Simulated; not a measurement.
# What PBE and B2PLYP cost for C6H16GeO2

C6H16GeO2 has 25 atoms, and is taken here with a charge of −1 and with spin multiplicity 2. A run at the B2PLYP/def2-TZVP level (392 basis functions) took 7.0 s, on one NVIDIA H100 GPU and 2 threads of an AMD EPYC 7R13 (Zen 3), building on an earlier run. Every run below took under ten seconds.

Neighbour distances include: Ge–O 1.80 to 1.81 Å, Ge–C 1.95 to 1.96 Å, C–O 1.42 Å, C–C 1.52 Å. Single points, run with an electronic-structure code. Settings: def2-TZVP (392 functions); unrestricted; no search from other starts. Each run used one NVIDIA H100 GPU and 2 threads of an AMD EPYC 7R13 (Zen 3).
- PBE-D4 (started from an earlier run): 3.1 s; energy −2465.07474 hartree
- PBE0-D4: 4.0 s; energy −2465.15817 hartree
- B2PLYP (17 frozen orbitals; started from an earlier run): 7.0 s; energy −2465.14796 hartree

No ratio to PBE-D4 is drawn for PBE0-D4 or B2PLYP, because of different settings or a start from an earlier run. The highest filled level lies above zero in at least one run, where the extra charge is then held only by the finite basis.

The B2PLYP run was launched with `dft run in.yaml --threads 2 --pin off --events-out ev --progress --plain --max-ram 22528MiB --backend cuda --devices 0, --max-vram 18GiB`.

Each time is the wall time of a single run on a shared host, where other jobs can slow it. Other jobs may have used the GPU too. The times of the program are those of a development build of December 2026. The results hold for the settings shown, and need not be converged.
